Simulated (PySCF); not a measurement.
C₃H₅, doublet, SMILES `[CH2]C=C`.

Computed with PySCF, r2SCAN/6-31G*, geometry: GFN2-xTB.

Cartesian coordinates (Å):

```
C1       1.2130    0.1962    0.0000
C2      -0.0000   -0.4452    0.0000
C3      -1.2130    0.1963    0.0000
H4       2.1392   -0.3482    0.0000
H5       1.2693    1.2707    0.0000
H6      -0.0003   -1.5287    0.0000
H7      -2.1392   -0.3481    0.0000
H8      -1.2692    1.2708    0.0000
```

[The picture that belongs here is missing.]

Average local ionisation energy on the surface of electron density 0.001 a.u.

### Where are the most loosely bound electrons on this surface?

The lowest value is 7.7 eV, 2.0 Å from C3 and likewise at its equivalents. Further minima: 10.3 eV, 1.4 Å from H6. For comparison, the highest occupied orbital lies at −4.8 eV.

### What volume does the surface enclose, and what is the dipole moment?

About 75 Å³; the dipole moment is 0.1 D.
